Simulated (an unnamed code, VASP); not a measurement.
# The cost of calculations on LiSc12

The system is a supercell of composition LiSc12. A relaxation of the atoms at the r²SCAN-D3(BJ) level (13 atoms, 3×2×3 k mesh) finished in 2.3 min in the unnamed code, on 4 threads of an Intel Xeon Platinum 8581C (Emerald Rapids).

Starting cell: 13 atoms, edges of 6.620, 9.930 and 5.276 Å, angles of 90°, 90° and 120°, 23.11 Å³ per atom. Relaxation of the atoms, run with the unnamed code. Settings: plane waves to 500 eV with PAW; a 3×2×3 k mesh; no spin polarisation. r²SCAN-D3(BJ) took 2.3 min on 4 threads of an Intel Xeon Platinum 8581C (Emerald Rapids). Result: no gap.

Starting cell: 13 atoms, edges of 6.620, 9.930 and 5.276 Å, angles of 90°, 90° and 120°, 23.11 Å³ per atom. Its atoms' positions may differ from those above. Relaxation of the atoms, run with VASP 6.6.1. Settings: plane waves to 520 eV with PAW (Li_sv, Sc_sv); a 2×1×2 k mesh; no spin polarisation; PBE-D3(BJ). Result: no gap.

The r²SCAN-D3(BJ) run was launched with `dft run input.yaml --threads 4 --pin off --max-ram 10240MiB --backend cpu --events-out ev --progress --plain --runs-dir out`.

Times are wall-clock times, each measured once on a host shared with other jobs, which makes it rough. The times of the unnamed code are those of a development build of December 2026. The 2×1×2 mesh is coarse. The results hold for the settings shown, and need not be converged.
